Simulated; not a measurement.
The cost of calculations on CH6FNOTi

CH6FNOTi has 11 atoms, and is taken here with a charge of +1 and with spin multiplicity 2. A run at the CCSD(T)/def2-TZVPP level (272 basis functions) finished in 62 s, on one NVIDIA H100 GPU and 2 threads of an AMD EPYC 7R13 (Zen 3).

Neighbour distances include: Ti–F 1.77 Å, Ti–O 1.78 Å, Ti–N 1.87 Å, Ti–C 2.07 Å. Single points, run with an electronic-structure code. Settings: unrestricted. Each run used one NVIDIA H100 GPU and 2 threads of an AMD EPYC 7R13 (Zen 3).

Method     Basis                       Energy (hartree)  Correlation energy (hartree)  Wall time  Notes
PBE-D4     def2-TZVPP (272 functions)  −1120.45665       –                             9.0 s
r²SCAN-D4  def2-TZVPP (272 functions)  −1120.80226       –                             12 s
B3LYP-D4   def2-TZVPP (272 functions)  −1120.98110       –                             6.5 s
PBE0-D4    def2-TZVPP (272 functions)  −1120.45135       –                             8.0 s
ωB97M-V    def2-TZVPP (272 functions)  −1120.77166       –                             16 s
B2PLYP     def2-TZVPP (272 functions)  −1120.58845       –                             20 s       9 frozen orbitals
MP2        def2-QZVPP (501 functions)  −1119.84961       −1.34441                      46 s       9 frozen orbitals
CCSD(T)    def2-TZVPP (272 functions)  −1119.83490       −1.35780                      62 s       9 frozen orbitals

No ratio to PBE-D4/def2-TZVPP is drawn for the higher levels, because of different settings or searches for a lower state. ⟨S²⟩ of the unrestricted determinant reaches 1.18, against 0.75 for a pure spin state. The T1 diagnostic reaches 0.046, so coupled cluster is less dependable here than usual.

The CCSD(T)/def2-TZVPP run was launched with:
    dft run in.yaml --threads 2 --pin off --events-out ev --progress --plain --max-ram 22528MiB --backend cuda --devices 0, --max-vram 18GiB

Times are wall-clock times, each measured once on a host shared with other jobs, which makes it rough. Other jobs may have used the GPU too. The program was a development build of December 2026, and later builds may differ in speed. Unless noted, its times include a search for a lower state from other starts. The results hold for the settings shown, and need not be converged.
